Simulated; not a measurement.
# The cost of calculations on Zn2SbO4

The system is a crystal of composition Zn2SbO4. A run at the r²SCAN level (7 atoms, 8×10×6 k mesh) needed 4.4 min, on 1 thread of an Arm Neoverse N1. Every run below took under ten minutes.

Cell: 7 atoms, space group Pm, edges of 5.124, 3.485 and 5.564 Å, angles of 90°, 112.8° and 90°, 13.09 Å³ per atom. Single points with forces and stress, computed with an electronic-structure code. Settings: an 8×10×6 k mesh; no spin polarisation. Each run used 1 thread of an Arm Neoverse N1.

| Method | Basis | Gap (eV) | Pressure (GPa) | Largest force (eV/Å) | Wall time | Notes |
| --- | --- | --- | --- | --- | --- | --- |
| PBE | PAW, 420 eV | none | 0.0 | 0.008 | 9.4 min | also bands on a path, DOS, Bader charges and populations |
| r²SCAN | PAW, 500 eV | none | −5.7 | 0.304 | 4.4 min |  |

No ratio is drawn from the two times, since the runs differ in settings.

The r²SCAN run was launched with `dft run input.yaml --threads 1 --pin off --max-ram 2560MiB --backend cpu --events-out ev --progress --plain --runs-dir out`.

Each time is the wall time of a single run on a host shared with other jobs, which makes it rough. The times of the program are those of a development build of December 2026. Results belong to these settings; their convergence is not shown here.
